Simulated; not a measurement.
# Ti11AuO24 at 2 levels of theory: results, times and hardware

The system is a supercell of composition Ti11AuO24 with a charge of −1 per cell. A run at the r²SCAN level (36 atoms, 3×3×2 k mesh) took 5.0 min, on 1 thread of an Arm Neoverse V2.

Starting cell: 36 atoms, edges of 6.494, 6.494 and 8.872 Å, angles of 90°, 10.39 Å³ per atom. Relaxation of the atoms, computed with an electronic-structure code. Further output: populations and field gradients. Settings: plane waves to 420 eV with PAW; a 3×3×2 k mesh; no spin polarisation. PBE took 11 min on 1 thread of an Arm Neoverse V2. Result: no gap.

Cell: 36 atoms, edges of 6.494, 6.494 and 8.872 Å, angles of 90°, 10.39 Å³ per atom. Its atoms' positions may differ from those above. Single point with forces, stress, populations and field gradients, run with an electronic-structure code. Settings: plane waves to 500 eV with PAW; a 3×3×2 k mesh; no spin polarisation. r²SCAN took 5.0 min on 1 thread of an Arm Neoverse V2. Result: no gap, largest force 0.062 eV/Å.

The r²SCAN run was launched with `dft run input.yaml --threads 1 --pin off --max-ram 3072MiB --backend cpu --events-out ev --progress --plain --runs-dir out`.

Each time is the wall time of a single run on a shared host, where other jobs can slow it. The times of the program are those of a development build of December 2026. The results hold for the settings shown, and need not be converged.
